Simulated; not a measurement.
# How long does r²SCAN take for C4H3F2NO2?

C4H3F2NO2 (SMILES FC(F)Oc1ccno1) has 12 atoms, and is taken here as neutral and with spin multiplicity 1. A run at the r²SCAN-D4/def2-SVP level (141 basis functions) took 2.0 s, on 4 threads of an Arm Neoverse V1.

Neighbour distances include: C–F 1.33 to 1.35 Å, N–O 1.36 Å, C–O 1.34 to 1.37 Å, C–N 1.30 Å. Single points, computed with an electronic-structure code. Hardware for each run: 4 threads of an Arm Neoverse V1.

| Method | Basis | Energy (hartree) | Wall time | Notes |
| --- | --- | --- | --- | --- |
| r²SCAN-D4 | def2-SVP (141 functions) | −558.35786 | 2.0 s | no search from other starts |
| HF | STO-3G (48 functions) | −548.82717 | 0.20 s |  |

No ratio is drawn from the two times, since the runs differ in settings.

The r²SCAN-D4/def2-SVP run was launched with `dft run input.yaml --threads 4 --pin off --max-ram 7830MiB --events-out events.jsonl --progress --plain --runs-dir runs`.

Each time is the wall time of a single run on a host shared with other jobs, which makes it rough. The times of the program are those of a development build of December 2026. Unless noted, its times include a search for a lower state from other starts. The results hold for the settings shown, and need not be converged.
